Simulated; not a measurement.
TaSi at 10 levels of theory: results, times and hardware

TaSi has 2 atoms, and is taken here as neutral and with spin multiplicity 2. A run at the CCSDT(Q)/def2-SVP level (50 basis functions) finished in 83 s, on 1 thread of an Arm Neoverse V1. Every run below took under five minutes.

Neighbour distances: Ta–Si 2.34 Å. Single points, computed with an electronic-structure code. Settings: core potential.

Method    Basis                      Energy (hartree)  Correlation energy (hartree)  Wall time  Hardware                                            Notes
PBE       def2-TZVPP (98 functions)  −346.20454        –                             18 s       1 × NVIDIA H100 + 2 threads, AMD EPYC 7R13 (Zen 3)  unrestricted
r²SCAN    def2-TZVPP (98 functions)  −346.31403        –                             58 s       1 × NVIDIA H100 + 2 threads, AMD EPYC 7R13 (Zen 3)  unrestricted
HF        def2-TZVPP (98 functions)  −345.18077        –                             36 s       1 thread, AMD EPYC 7R13 (Zen 3)                     unrestricted
B3LYP     def2-TZVPP (98 functions)  −346.35171        –                             24 s       1 × NVIDIA H100 + 2 threads, AMD EPYC 7R13 (Zen 3)  unrestricted
PBE0      def2-TZVPP (98 functions)  −346.17444        –                             38 s       1 × NVIDIA H100 + 2 threads, AMD EPYC 7R13 (Zen 3)  unrestricted
ωB97M-V   def2-TZVPP (98 functions)  −346.19162        –                             11 s       1 × NVIDIA H100 + 2 threads, AMD EPYC 7R13 (Zen 3)  unrestricted
B2PLYP    def2-TZVPP (98 functions)  −345.99937        –                             40 s       1 × NVIDIA H100 + 2 threads, AMD EPYC 7R13 (Zen 3)  9 frozen orbitals; unrestricted
RPA@PBE   def2-TZVPP (98 functions)  −345.52909        −0.43834                      2.4 min    1 × NVIDIA H100 + 2 threads, AMD EPYC 7R13 (Zen 3)  9 frozen orbitals; unrestricted
CCSDT     def2-SVP (50 functions)    −345.79762        −0.25750                      68 s       1 thread, Arm Neoverse V1                           9 frozen orbitals; restricted open-shell; scalar-relativistic
CCSDT(Q)  def2-SVP (50 functions)    −345.25721        −0.26246                      83 s       1 thread, Arm Neoverse V1                           9 frozen orbitals; restricted open-shell

No ratio to PBE/def2-TZVPP is drawn for the higher levels, because of different hardware or settings or searches for a lower state. ⟨S²⟩ of the unrestricted determinant reaches 3.09, against 0.75 for a pure spin state. The T1 diagnostic reaches 0.053, so coupled cluster is less dependable here than usual.

The CCSDT(Q)/def2-SVP run was launched with:
    dft run in.yaml --threads 1 --pin off --events-out ev --progress --plain --max-ram 2393MiB

Each time is the wall time of a single run on a shared host, where other jobs can slow it. Other jobs may have used the GPU too. The program was a development build of December 2026, and later builds may differ in speed. Unless noted, its times include a search for a lower state from other starts. Results belong to these settings; their convergence is not shown here.
